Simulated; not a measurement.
Li16Nb15RuO47: results and run times by method

The system is a supercell of composition Li16Nb15RuO47 with a charge of −1 per cell. A run at the HSE06 level (79 atoms, 1×1×1 k mesh) finished in 5.9 min, on 8 threads of an Intel Xeon Platinum 8259CL (Cascade Lake), building on an earlier run. Every run below took under ten minutes.

Cell: 79 atoms, edges of 11.101 Å, angles of 55.7°, 11.04 Å³ per atom. Single points with forces, run with an electronic-structure code. Settings: a 1×1×1 k mesh; spin-polarised; total moment held. Each one ran with 8 threads of an Intel Xeon Platinum 8259CL (Cascade Lake).

Method  Basis                         Gap (eV)  Largest force (eV/Å)  Net moment (μB)  Wall time  Notes
PBE     PAW (an earlier set), 420 eV  0.36      0.030                 2.00             7.1 s      started from an earlier run
r²SCAN  PAW (an earlier set), 500 eV  0.81      0.531                 2.00             41 s
HSE06   PAW (an earlier set), 420 eV  1.91      1.336                 2.00             5.9 min    started from an earlier run; also populations, field gradients and analysis of states

No ratio to PBE is drawn for r²SCAN or HSE06, since the runs differ in settings. The gap is 1.55 eV wider with HSE06 than with PBE.

The HSE06 run was launched with:
    dft run input.yaml --threads 8 --pin off --max-ram 18841MiB --backend cpu --events-out ev --progress --plain --runs-dir out

Each time is the wall time of a single run on a host shared with other jobs, which makes it rough. The times of the program are those of a development build of December 2026. With spin, its times can include a search for a lower state. Gaps lie between the cell's highest filled and lowest empty level on the k mesh. The 1×1×1 mesh is coarse, and a denser one would cost more. Results belong to these settings; their convergence is not shown here.
